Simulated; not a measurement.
# Timings for C5H7N3Si: HF and r²SCAN

C5H7N3Si (SMILES C#Cc1nnc(C)n1[SiH3]) has 16 atoms, and is taken here as neutral and with spin multiplicity 1. A run at the r²SCAN-D4/def2-SVP level (165 basis functions) finished in 2.3 s, on 2 threads of an Intel Xeon 6975P-C (Granite Rapids). Every run below took under ten seconds.

Neighbour distances include: Si–N 1.75 Å, N–N 1.34 Å, C–N 1.30 to 1.38 Å, C–C 1.20 to 1.48 Å. Single points, run with an electronic-structure code. Each one ran with 2 threads of an Intel Xeon 6975P-C (Granite Rapids).

| Method | Basis | Energy (hartree) | HOMO–LUMO gap (eV) | Wall time | Notes |
| --- | --- | --- | --- | --- | --- |
| r²SCAN-D4 | def2-SVP (165 functions) | −647.83198 | 4.19 | 2.3 s | no search from other starts |
| HF | STO-3G (56 functions) | −637.85631 | – | 0.38 s |  |

No cost ratio is given, since the runs differ in settings.

The r²SCAN-D4/def2-SVP run was launched with `dft run input.yaml --threads 2 --pin off --max-ram 5220MiB --events-out events.jsonl --progress --plain --runs-dir runs`.

Each time is the wall time of a single run on a shared host, where other jobs can slow it. The times of the program are those of a development build of December 2026. Unless noted, its times include a search for a lower state from other starts. The results hold for the settings shown, and need not be converged.
